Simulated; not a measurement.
The cost of calculations on Zn3O4

Zn3O4 has 7 atoms, and is taken here as neutral and with spin multiplicity 1. A run at the CCSD(T)/def2-SVP level (149 basis functions) needed 35 s, on 4 threads of an Intel Xeon Platinum 8259CL (Cascade Lake), building on an earlier run. Every run below took under a minute.

Neighbour distances: Zn–Zn 2.40 to 2.78 Å, Zn–O 1.87 to 2.18 Å, O–O 1.45 to 1.55 Å. Single points, computed with an electronic-structure code. Settings: no search from other starts; started from an earlier run. Each one ran with 4 threads of an Intel Xeon Platinum 8259CL (Cascade Lake).

Method      Basis                      Energy (hartree)  Correlation energy (hartree)  HOMO–LUMO gap (eV)  Dipole (D)  Wall time  Notes
PBE-D4      def2-TZVP (268 functions)  −5637.97365       –                             1.31                2.88        5.5 s      also forces
revPBE-D4   def2-TZVP (268 functions)  −5638.62672       –                             1.32                –           3.8 s
r²SCAN-D4   def2-TZVP (268 functions)  −5638.86872       –                             1.56                –           7.5 s
PBE0-D4     def2-TZVP (268 functions)  −5637.97452       –                             3.16                –           11 s
r²SCAN0-D4  def2-TZVP (268 functions)  −5638.67371       –                             3.36                –           13 s
CCSD(T)     def2-SVP (149 functions)   −5633.29832       −1.65582                      –                   –           35 s       31 frozen orbitals

No ratio to PBE-D4/def2-TZVP is drawn for the higher levels, since the runs differ in settings.

The CCSD(T)/def2-SVP run was launched with:
    dft run in.yaml --threads 4 --pin off --events-out ev --progress --plain --max-ram 4787MiB

Times are wall-clock times, each measured once on a shared host, where other jobs can slow it. The times of the program are those of a development build of December 2026. Results belong to these settings; their convergence is not shown here.
